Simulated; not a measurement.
# What PBE and r²SCAN cost for C24H12

The system is C24H12 in a periodic box. A run at the r²SCAN level (36 atoms, 1×1×1 k mesh) needed 19 s, on 8 threads of an Arm Neoverse V1. Every run below took under a minute.

Cell: 36 atoms, edges of 19.268, 19.781 and 11.000 Å, angles of 90°. Single points with forces, run with an electronic-structure code. Settings: a 1×1×1 k mesh; no spin polarisation. Each one ran with 8 threads of an Arm Neoverse V1.
- LDA (plane waves to 420 eV with PAW): 3.3 s; gap 2.86 eV, largest force 0.613 eV/Å
- PBE (plane waves to 420 eV with PAW): 4.0 s; gap 2.87 eV, largest force 0.011 eV/Å
- r²SCAN (plane waves to 500 eV with PAW): 19 s; gap 3.07 eV, largest force 0.249 eV/Å

No ratio to PBE is drawn for r²SCAN, since the runs differ in settings.

The r²SCAN run was launched with `dft run input.yaml --threads 8 --pin off --max-ram 14336MiB --backend cpu --events-out ev --progress --plain --runs-dir out`.

Each time is the wall time of a single run on a shared host, where other jobs can slow it. The program was a development build of December 2026, and later builds may differ in speed. Gaps lie between the cell's highest filled and lowest empty level on the k mesh. Results belong to these settings; their convergence is not shown here.
